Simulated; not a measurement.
# The cost of calculations on Ta14CoN16

The system is a supercell of composition Ta14CoN16. A run at the r²SCAN level (31 atoms, 3×3×3 k mesh) took 73 s, on 8 threads of an Intel Xeon Platinum 8488C (Sapphire Rapids). Every run below took under five minutes.

Cell: 31 atoms, edges of 7.648 Å, angles of 109.5°, 11.11 Å³ per atom. Single points with forces, computed with an electronic-structure code. Settings: a 3×3×3 k mesh; spin-polarised. Each one ran with 8 threads of an Intel Xeon Platinum 8488C (Sapphire Rapids).

| Method | Basis | Gap (eV) | Largest force (eV/Å) | Net moment (μB) | Wall time |
| --- | --- | --- | --- | --- | --- |
| LDA | PAW (an earlier set), 420 eV | none | 0.347 | 0.30 | 44 s |
| PBEsol | PAW (an earlier set), 420 eV | none | 0.178 | 0.50 | 40 s |
| r²SCAN | PAW (an earlier set), 500 eV | none | 0.353 | 0.94 | 73 s |

No ratio to LDA is drawn for r²SCAN, since the runs differ in settings.

The r²SCAN run was launched with `dft run input.yaml --threads 8 --pin off --max-ram 18841MiB --backend cpu --events-out ev --progress --plain --runs-dir out`.

Each time is the wall time of a single run on a host shared with other jobs, which makes it rough. The times of the program are those of a development build of December 2026. With spin, its times can include a search for a lower state. Some runs may not have reached the lowest state. Results belong to these settings; their convergence is not shown here.
